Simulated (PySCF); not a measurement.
The cost of calculations on C6H7NS2Si

C6H7NS2Si (SMILES [SiH3]Nc1cc2sccc2s1) has 17 atoms, and is taken here as neutral and with spin multiplicity 1. An NMR calculation at the PBE0/pcSseg-1 level (226 basis functions) finished in 2.0 min in PySCF, on 1 thread of an Intel Xeon at 2.5 GHz. Every run below took under five minutes.

Neighbour distances include: C–S 1.73 to 1.76 Å, Si–N 1.75 Å, C–N 1.38 Å, C–C 1.37 to 1.42 Å. NMR calculations, run with PySCF 2.14.0 (with in-house routines). Settings: pcSseg-1 (226 functions); density fitting. Each run used 1 thread of an Intel Xeon at 2.5 GHz.

Method   Mean C shielding (ppm)  Mean H shielding (ppm)  HOMO–LUMO gap (eV)  Wall time  Notes
PBE0     52.8                    25.89                   5.04                2.0 min    also field gradients
ωB97X-D  50.9                    26.04                   8.35                2.7 min

No cost ratio is given, since the runs differ in settings.

Times are wall-clock times, each measured once on a host shared with other jobs, which makes it rough. Results belong to these settings; their convergence is not shown here.
